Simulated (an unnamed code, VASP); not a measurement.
# Timings for BSi30: PBE, PBE0 and more

The system is a supercell of composition BSi30 with a charge of −1 per cell.

Cell: 31 atoms, edges of 9.474 Å, angles of 109.5°, 21.12 Å³ per atom. Single points with forces, computed with the unnamed code. Settings: a 1×1×1 shifted k mesh; spin-polarised; total moment held. Hardware for each run: one NVIDIA H100 GPU and 2 threads of an AMD EPYC 7R13 (Zen 3).

| Method | Basis | Gap (eV) | Largest force (eV/Å) | Net moment (μB) | Wall time |
| --- | --- | --- | --- | --- | --- |
| LDA | PAW, 420 eV | 0.25 | 0.129 | 2.00 | 11 s |
| PBE | PAW, 550 eV | 0.36 | 0.026 | 2.00 | 15 s |
| r²SCAN | PAW, 500 eV | 0.60 | 0.183 | 2.00 | 14 s |

No ratio to PBE is drawn for r²SCAN, since the runs differ in settings.

Cell: 31 atoms, edges of 9.474 Å, angles of 109.5°, 21.12 Å³ per atom. Its atoms' positions may differ from those above. Single points with forces and stress, run with VASP 6.6.1. Settings: plane waves to 420 eV with PAW (B, Si); a 1×1×1 k mesh; no spin polarisation.

| Method | Largest force (eV/Å) | Notes |
| --- | --- | --- |
| PBE | 0.012 |  |
| PBE0 | 0.158 | PRECFOCK = Fast |

PBE0 includes a first step with PBE.

Each step of the PBE0 run was launched with `mpirun -np 1 vasp_gam > vasp.out`.

Each time is the wall time of a single run on a host shared with other jobs, which makes it rough. Other jobs may have used the GPU too. The times of the unnamed code are those of a development build of December 2026. With spin, its times can include a search for a lower state. Gaps lie between the cell's highest filled and lowest empty level on the k mesh. The 1×1×1 mesh is coarse, and a denser one would cost more. The results hold for the settings shown, and need not be converged.
